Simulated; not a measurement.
# C2H6Se at 11 levels of theory: results, times and hardware

C2H6Se (SMILES C=C.[SeH2]) has 9 atoms, and is taken here as neutral and with spin multiplicity 1. A run at the CCSD(T)/def2-TZVPPD level (233 basis functions) took 2.0 min, on 4 threads of an Arm Neoverse V1. Every run below took under five minutes.

Neighbour distances: C–C 1.32 Å, Se–H 1.46 to 1.47 Å, C–H 1.08 Å. No bond of normal length joins C2H4 and H2Se, which come within 3.40 Å. Single points, computed with an electronic-structure code. Each run used 4 threads of an Arm Neoverse V1.

| Method | Basis | Energy (hartree) | Correlation energy (hartree) | HOMO–LUMO gap (eV) | Wall time | Notes |
| --- | --- | --- | --- | --- | --- | --- |
| PBE-D4 | def2-TZVPPD (233 functions) | −2480.89243 | – | – | 2.0 s |  |
| revPBE-D4 | def2-TZVPPD (233 functions) | −2481.16186 | – | – | 2.0 s |  |
| B97M-V | def2-TZVPPD (233 functions) | −2480.93204 | – | – | 9.0 s |  |
| r²SCAN-D4 | def2-TZVPPD (233 functions) | −2481.30244 | – | – | 3.9 s |  |
| HF | STO-3G (34 functions) | −2451.76423 | – | – | 0.10 s |  |
| HSE06-D4 | def2-TZVPPD (233 functions) | −2480.97973 | – | – | 2.6 s |  |
| PBE0-D4 | def2-TZVPPD (233 functions) | −2480.98238 | – | 6.90 | 2.7 s |  |
| ωB97M-V | def2-TZVPPD (233 functions) | −2481.17683 | – | – | 8.0 s |  |
| B2PLYP | def2-TZVPPD (233 functions) | −2480.91178 | – | – | 5.0 s | 11 frozen orbitals |
| MP2 | def2-QZVPPD (422 functions) | −2480.07259 | −0.95116 | – | 22 s | 11 frozen orbitals |
| CCSD(T) | def2-TZVPPD (233 functions) | −2479.76141 | −0.69087 | – | 2.0 min | 11 frozen orbitals |

At the same numerical settings on the same kind of machine, ωB97M-V/def2-TZVPPD took about 4.1 times as long as PBE-D4/def2-TZVPPD, B2PLYP/def2-TZVPPD about 2.6 times and CCSD(T)/def2-TZVPPD about 60 times. No ratio to PBE-D4/def2-TZVPPD is drawn for MP2/def2-QZVPPD, since the runs differ in settings.

The CCSD(T)/def2-TZVPPD run was launched with `dft run in.yaml --threads 4 --pin off --events-out ev --progress --plain --max-ram 9574MiB`.

Times are wall-clock times, each measured once on a shared host, where other jobs can slow it. The times of the program are those of a development build of December 2026. Unless noted, its times include a search for a lower state from other starts. Results belong to these settings; their convergence is not shown here.
